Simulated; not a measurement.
# Timings for Li3Ir3Ni: PBE and r²SCAN

The system is a crystal of composition Li3Ir3Ni. A run at the r²SCAN level (7 atoms, 6×6×8 k mesh) finished in 19 s, on 1 thread of an Intel Xeon Platinum 8488C (Sapphire Rapids). Every run below took under five minutes.

Cell: 7 atoms, space group P6/mmm, edges of 5.120, 5.120 and 4.578 Å, angles of 90°, 90° and 120°, 14.85 Å³ per atom. Single points with forces and stress, computed with an electronic-structure code. Settings: a 6×6×8 k mesh; no spin polarisation. Hardware for each run: 1 thread of an Intel Xeon Platinum 8488C (Sapphire Rapids).

| Method | Basis | Gap (eV) | Pressure (GPa) | Wall time | Notes |
| --- | --- | --- | --- | --- | --- |
| PBE | PAW, 420 eV | none | 0.0 | 84 s | also bands on a path, DOS, Bader charges, populations and fields on a grid |
| r²SCAN | PAW, 500 eV | none | −3.5 | 19 s |  |

No cost ratio is given, since the runs differ in settings.

The r²SCAN run was launched with `dft run input.yaml --threads 1 --pin off --max-ram 2560MiB --backend cpu --events-out ev --progress --plain --runs-dir out`.

Times are wall-clock times, each measured once on a host shared with other jobs, which makes it rough. The program was a development build of December 2026, and later builds may differ in speed. The results hold for the settings shown, and need not be converged.
